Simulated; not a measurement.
The cost of calculations on Ru2Cl6

Ru2Cl6 has 8 atoms, and is taken here with a charge of +1 and with spin multiplicity 2. A run at the PBE0-D4/def2-TZVP level (302 basis functions) needed 1.7 min, on 4 threads of an Intel Xeon 6975P-C (Granite Rapids). Every run below took under five minutes.

Neighbour distances: Ru–Ru 2.14 Å, Ru–Cl 2.25 to 2.46 Å. Single points, computed with an electronic-structure code. Settings: def2-TZVP (302 functions); unrestricted; no search from other starts; core potential. Each run used 4 threads of an Intel Xeon 6975P-C (Granite Rapids).

Method     Energy (hartree)  Wall time  Notes
PBE-D4     −2949.97821       8.5 s      started from an earlier run
r²SCAN-D4  −2950.91123       20 s       started from an earlier run
PBE0-D4    −2950.01814       1.7 min

No ratio to PBE-D4 is drawn for r²SCAN-D4 or PBE0-D4, because of different settings or a start from an earlier run. ⟨S²⟩ of the unrestricted determinant reaches 2.34, against 0.75 for a pure spin state.

The PBE0-D4 run was launched with:
    dft run in.yaml --threads 4 --pin off --events-out ev --progress --plain --max-ram 6963MiB

Times are wall-clock times, each measured once on a shared host, where other jobs can slow it. The program was a development build of December 2026, and later builds may differ in speed. The results hold for the settings shown, and need not be converged.
